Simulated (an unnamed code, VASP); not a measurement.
# The cost of calculations on Pb6Se5S

The system is an interface cell of composition Pb6Se5S. A run at the HSE06 level (12 atoms, 4×4×1 k mesh) took 22 s in the unnamed code, on one NVIDIA H100 GPU and 2 threads of an AMD EPYC 7R13 (Zen 3).

Cell: 12 atoms, edges of 4.172, 4.172 and 18.133 Å, angles of 90°. Single points with forces, populations and analysis of states, computed with the unnamed code. Settings: a 4×4×1 k mesh; no spin polarisation. Each run used one NVIDIA H100 GPU and 2 threads of an AMD EPYC 7R13 (Zen 3).

| Method | Basis | Gap (eV) | Largest force (eV/Å) | Wall time | Notes |
| --- | --- | --- | --- | --- | --- |
| r²SCAN | PAW, 500 eV | 0.91 | 0.013 | 10 s |  |
| HSE06 | PAW, 420 eV | 1.06 | 0.013 | 22 s | also fields on a grid |

No ratio is drawn from the two times, since the runs differ in settings.

The cell is the same as above. Single points with forces and stress, run with VASP 6.6.1. Settings: no spin polarisation. Hardware for each run: 1 MPI rank on an AMD EPYC (Zen 5).

| Method | Basis | k mesh | Gap (eV) | Largest force (eV/Å) |
| --- | --- | --- | --- | --- |
| PBEsol | PAW (Pb_d, S, Se), 400 eV | 6×6×1 | 0.61 | 0.007 |
| r²SCAN | PAW (Pb_d, S, Se), 440 eV | 4×4×1 | 0.92 | 0.013 |

The HSE06 run was launched with `dft run in.yaml --threads 2 --pin off --max-ram 30400MiB --runs-dir r --events-out ev --progress --plain --backend cuda --devices 0, --max-vram 18GiB`.

Each time is the wall time of a single run on a shared host, where other jobs can slow it. Other jobs may have used the GPU too. The times of the unnamed code are those of a development build of December 2026. Gaps lie between the cell's highest filled and lowest empty level on the k mesh. Results belong to these settings; their convergence is not shown here.
